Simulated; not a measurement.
# The cost of calculations on Ga3N3

Ga3N3 has 6 atoms, and is taken here as neutral and with spin multiplicity 1. A run at the CCSD(T)/def2-SVP level (138 basis functions) needed 25 s, on 4 threads of an Arm Neoverse N1, building on an earlier run. Every run below took under a minute.

Neighbour distances: Ga–Ga 2.60 Å, Ga–N 1.83 Å. Single points, run with an electronic-structure code. Settings: no search from other starts; started from an earlier run. Each run used 4 threads of an Arm Neoverse N1.

| Method | Basis | Energy (hartree) | Correlation energy (hartree) | HOMO–LUMO gap (eV) | Wall time | Notes |
| --- | --- | --- | --- | --- | --- | --- |
| PBE-D4 | def2-TZVP (237 functions) | −5937.75965 | – | 0.88 | 6.5 s | also forces |
| r²SCAN-D4 | def2-TZVP (237 functions) | −5938.67481 | – | 1.24 | 12 s |  |
| CAM-B3LYP-D4 | def2-TZVP (237 functions) | −5939.05282 | – | 4.95 | 15 s |  |
| PBE0-D4 | def2-TZVP (237 functions) | −5937.83934 | – | 2.82 | 12 s |  |
| B2PLYP | def2-TZVP (237 functions) | −5937.58796 | – | – | 18 s | 30 frozen orbitals |
| MP2 | def2-TZVP (237 functions) | −5934.30347 | −1.31448 | – | 12 s | 30 frozen orbitals |
| RPA@PBE | def2-TZVP (237 functions) | −5934.75437 | −1.90275 | – | 13 s | 30 frozen orbitals |
| CCSD(T) | def2-SVP (138 functions) | −5933.19822 | −1.16668 | – | 25 s | 30 frozen orbitals |

No ratio to PBE-D4/def2-TZVP is drawn for the higher levels, since the runs differ in settings.

The CCSD(T)/def2-SVP run was launched with `dft run in.yaml --threads 4 --pin off --events-out ev --progress --plain --max-ram 4787MiB`.

Each time is the wall time of a single run on a shared host, where other jobs can slow it. The times of the program are those of a development build of December 2026. The results hold for the settings shown, and need not be converged.
